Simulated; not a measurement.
# What HF and r²SCAN cost for C3H4N

C3H4N (SMILES C1=C[N-]C1) has 8 atoms, and is taken here with a charge of −1 and with spin multiplicity 1. A run at the r²SCAN-D4/def2-SVPD level (112 basis functions) took 1.2 s, on 2 threads of an Intel Xeon Platinum 8259CL (Cascade Lake). Every run below took under ten seconds.

Neighbour distances: C–N 1.36 to 1.49 Å, C–C 1.37 to 1.51 Å, C–H 1.08 to 1.10 Å. Single points, run with an electronic-structure code. Each run used 2 threads of an Intel Xeon Platinum 8259CL (Cascade Lake).
- r²SCAN-D4 (def2-SVPD, 112 functions; no search from other starts): 1.2 s; energy −171.16051 hartree
- HF (STO-3G, 24 functions): 0.12 s; energy −167.98339 hartree

No ratio is drawn from the two times, since the runs differ in settings.

The r²SCAN-D4/def2-SVPD run was launched with `dft run input.yaml --threads 2 --pin off --max-ram 4350MiB --events-out events.jsonl --progress --plain --runs-dir runs`.

Each time is the wall time of a single run on a host shared with other jobs, which makes it rough. The times of the program are those of a development build of December 2026. Unless noted, its times include a search for a lower state from other starts. The results hold for the settings shown, and need not be converged.
